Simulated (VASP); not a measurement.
# What PBEsol and HSE06 cost for Cd3ZnSe4

The system is an interface cell of composition Cd3ZnSe4. A run at the HSE06 level (8 atoms, 4×4×1 k mesh) finished in 15 min in VASP, with 4 MPI ranks on an Intel Xeon Platinum 8559C (Emerald Rapids).

Cell: 8 atoms, edges of 4.299, 4.299 and 11.648 Å, angles of 90°. Single points with forces and stress, computed with VASP 6.6.1. Settings: no spin polarisation.

| Method | Basis | k mesh | Gap (eV) | Largest force (eV/Å) | Wall time | Hardware | Notes |
| --- | --- | --- | --- | --- | --- | --- | --- |
| PBEsol | PAW (Cd, Se, Zn), 400 eV | 6×6×2 | 0.56 | 0.023 | 2.9 min | 1 MPI rank, Intel Xeon | also fields on a grid |
| r²SCAN | PAW (Cd, Se, Zn), 440 eV | 4×4×1 | 1.16 | 0.078 | 2.6 min | 1 MPI rank, Intel Xeon |  |
| HSE06 | PAW (Cd, Se, Zn), 400 eV | 4×4×1 | 1.66 | 0.010 | 15 min | 4 MPI ranks, Intel Xeon Platinum 8559C (Emerald Rapids) | also fields on a grid |

No ratio to PBEsol is drawn for r²SCAN or HSE06, since the runs differ in hardware or settings. The times of r²SCAN and HSE06 include a first step with PBE, which took 46 s and 17 s.

Each step of the HSE06 run was launched with `mpirun -np 4 vasp_std > vasp.out`.

Times are wall-clock times, each measured once on a host shared with other jobs, which makes it rough. Gaps lie between the cell's highest filled and lowest empty level on the k mesh. Results belong to these settings; their convergence is not shown here.
